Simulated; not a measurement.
# The cost of calculations on CH3BSSi

CH3BSSi has 7 atoms, and is taken here as neutral and with spin multiplicity 1. A run at the CCSD(T)/def2-TZVPP level (188 basis functions) finished in 18 s, on 2 threads of an Intel Xeon 6975P-C (Granite Rapids). Every run below took under a minute.

Neighbour distances include: C–S 1.62 Å, B–Si 1.83 Å, B–C 1.35 Å, S–H 1.36 Å. Single points, computed with an electronic-structure code. Settings: def2-TZVPP (188 functions). Each run used 2 threads of an Intel Xeon 6975P-C (Granite Rapids).
- PBE-D4: 1.2 s; energy −751.96654 hartree
- r²SCAN-D4: 2.7 s; energy −752.27499 hartree
- B3LYP-D4: 1.6 s; energy −752.42237 hartree
- PBE0-D4: 1.9 s; energy −752.02124 hartree, HOMO–LUMO gap 3.12 eV
- ωB97M-V: 4.0 s; energy −752.28130 hartree
- CCSD(T) (12 frozen orbitals): 18 s; energy −751.28245 hartree, correlation energy −0.61961 hartree

With matching settings and hardware, r²SCAN-D4 took about 2.2 times as long as PBE-D4, ωB97M-V about 3.2 times and CCSD(T) about 14 times.

The CCSD(T) run was launched with `dft run in.yaml --threads 2 --pin off --events-out ev --progress --plain --max-ram 4352MiB`.

Times are wall-clock times, each measured once on a host shared with other jobs, which makes it rough. The times of the program are those of a development build of December 2026. Unless noted, its times include a search for a lower state from other starts. Results belong to these settings; their convergence is not shown here.
